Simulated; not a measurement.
# CH4AlNO at 11 levels of theory: results, times and hardware

CH4AlNO (SMILES [NH2][Al]1[CH2][O]1) has 8 atoms, and is taken here as neutral and with spin multiplicity 1. A run at the CCSD(T)/def2-TZVPP level (191 basis functions) finished in 52 s, on 2 threads of an Arm Neoverse V1. Every run below took under a minute.

Neighbour distances include: Al–O 1.70 Å, Al–N 1.75 Å, Al–C 1.87 Å, C–O 1.49 Å. Single points, run with an electronic-structure code. Hardware for each run: 2 threads of an Arm Neoverse V1.

| Method | Basis | Energy (hartree) | Correlation energy (hartree) | HOMO–LUMO gap (eV) | Dipole (D) | Wall time | Notes |
| --- | --- | --- | --- | --- | --- | --- | --- |
| LDA | def2-TZVPP (191 functions) | −410.60245 | – | 3.31 | – | 1.2 s |  |
| revPBE-D4 | def2-TZVPP (191 functions) | −412.91726 | – | 3.37 | – | 2.0 s |  |
| B97M-V | def2-TZVPP (191 functions) | −412.91790 | – | 3.74 | – | 9.5 s |  |
| r²SCAN-D4 | def2-TZVPP (191 functions) | −412.89321 | – | 3.92 | 3.55 | 4.9 s | also forces |
| CAM-B3LYP-D4 | def2-TZVPP (191 functions) | −412.94942 | – | 7.66 | – | 3.2 s |  |
| HSE06-D4 | def2-TZVPP (191 functions) | −412.68957 | – | 4.63 | – | 3.0 s |  |
| PBE0-D4 | def2-TZVPP (191 functions) | −412.70419 | – | 5.40 | – | 2.9 s |  |
| PBE-QIDH | def2-TZVPP (191 functions) | −412.58776 | – | – | – | 4.9 s | 8 frozen orbitals |
| MP2 | def2-QZVPP (361 functions) | −412.27103 | −0.74540 | – | – | 16 s | 8 frozen orbitals |
| RPA@PBE | def2-TZVPP (191 functions) | −412.56753 | −1.10359 | – | – | 5.5 s | 8 frozen orbitals |
| CCSD(T) | def2-TZVPP (191 functions) | −412.25220 | −0.74233 | – | – | 52 s | 8 frozen orbitals |

With matching settings and hardware, PBE-QIDH/def2-TZVPP took about 4.1 times as long as LDA/def2-TZVPP, RPA@PBE/def2-TZVPP about 4.6 times and CCSD(T)/def2-TZVPP about 43 times. No ratio to LDA/def2-TZVPP is drawn for r²SCAN-D4/def2-TZVPP or MP2/def2-QZVPP, since the runs differ in settings.

The CCSD(T)/def2-TZVPP run was launched with `dft run in.yaml --threads 2 --pin off --events-out ev --progress --plain --max-ram 4352MiB`.

Each time is the wall time of a single run on a shared host, where other jobs can slow it. The times of the program are those of a development build of December 2026. Unless noted, its times include a search for a lower state from other starts. Results belong to these settings; their convergence is not shown here.
